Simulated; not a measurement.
# What HF and r²SCAN cost for NaCaSnHS

NaCaSnHS has 5 atoms, and is taken here as neutral and with spin multiplicity 1. A run at the r²SCAN-D4/def2-SVP level (88 basis functions) took 2.4 s, on 2 threads of an Intel Xeon at 2.7 GHz.

Neighbour distances include: Sn–S 2.45 Å, Na–Sn 3.01 Å, Ca–S 2.55 Å, Na–S 2.74 Å. Single points, run with an electronic-structure code. Each run used 2 threads of an Intel Xeon at 2.7 GHz.
- r²SCAN-D4 (def2-SVP, 88 functions; no search from other starts; core potential): 2.4 s; energy −1452.73388 hartree
- HF (STO-3G, 59 functions): 0.91 s; energy −7186.85454 hartree

No cost ratio is given, since the runs differ in settings.

The r²SCAN-D4/def2-SVP run was launched with `dft run input.yaml --threads 2 --pin off --max-ram 4350MiB --events-out events.jsonl --progress --plain --runs-dir runs`.

Times are wall-clock times, each measured once on a shared host, where other jobs can slow it. The times of the program are those of a development build of December 2026. Unless noted, its times include a search for a lower state from other starts. Results belong to these settings; their convergence is not shown here.
